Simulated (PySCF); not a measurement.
# How long does PBE0 take for C7H12O?

C7H12O (SMILES CCCC=CC(C)=O) has 20 atoms, and is taken here as neutral and with spin multiplicity 1. An NMR calculation at the PBE0/pcSseg-1 level (196 basis functions) finished in 18 s in PySCF, on 1 thread of an AMD EPYC 9B45 (Zen 5).

Neighbour distances: C–O 1.21 Å, C–C 1.33 to 1.53 Å, C–H 1.08 to 1.09 Å. NMR calculations, run with PySCF 2.14.0 (with in-house routines). Settings: pcSseg-1 (196 functions); density fitting. Each run used 1 thread of an AMD EPYC 9B45 (Zen 5).
- revPBE: 26 s; mean C shielding 97.1 ppm, mean H shielding 29.20 ppm, HOMO–LUMO gap 3.16 eV
- LC-ωPBE (also fields on a grid): 36 s; mean C shielding 102.8 ppm, mean H shielding 29.25 ppm, HOMO–LUMO gap 10.88 eV
- PBE0 (also field gradients): 18 s; mean C shielding 99.9 ppm, mean H shielding 29.16 ppm, HOMO–LUMO gap 5.77 eV

No ratio to revPBE is drawn for LC-ωPBE or PBE0, since the runs differ in settings.

Each time is the wall time of a single run on a host shared with other jobs, which makes it rough. The results hold for the settings shown, and need not be converged.
